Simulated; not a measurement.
# K3Na3 at 2 levels of theory: results, times and hardware

K3Na3 has 6 atoms, and is taken here with a charge of −1 and with spin multiplicity 2. A run at the PBE0/def2-TZVPD level (213 basis functions) took 52 s, on 4 threads of an Intel Xeon at 2.5 GHz, building on an earlier run. Every run below took under a minute.

Neighbour distances: K–K 4.40 to 4.55 Å, K–Na 4.03 to 4.28 Å, Na–Na 3.55 Å. Single points, computed with an electronic-structure code. Settings: def2-TZVPD (213 functions); unrestricted; no search from other starts; started from an earlier run. Each run used 4 threads of an Intel Xeon at 2.5 GHz.

| Method | Energy (hartree) | Wall time |
| --- | --- | --- |
| PBE | −2285.70673 | 28 s |
| PBE0 | −2285.88599 | 52 s |

No ratio is drawn from the two times, because of a start from an earlier run. The highest filled level lies above zero in at least one run, where the extra charge is then held only by the finite basis.

The PBE0 run was launched with `dft run in.yaml --threads 4 --pin off --events-out ev --progress --plain --max-ram 3916MiB`.

Each time is the wall time of a single run on a shared host, where other jobs can slow it. The program was a development build of December 2026, and later builds may differ in speed. Results belong to these settings; their convergence is not shown here.
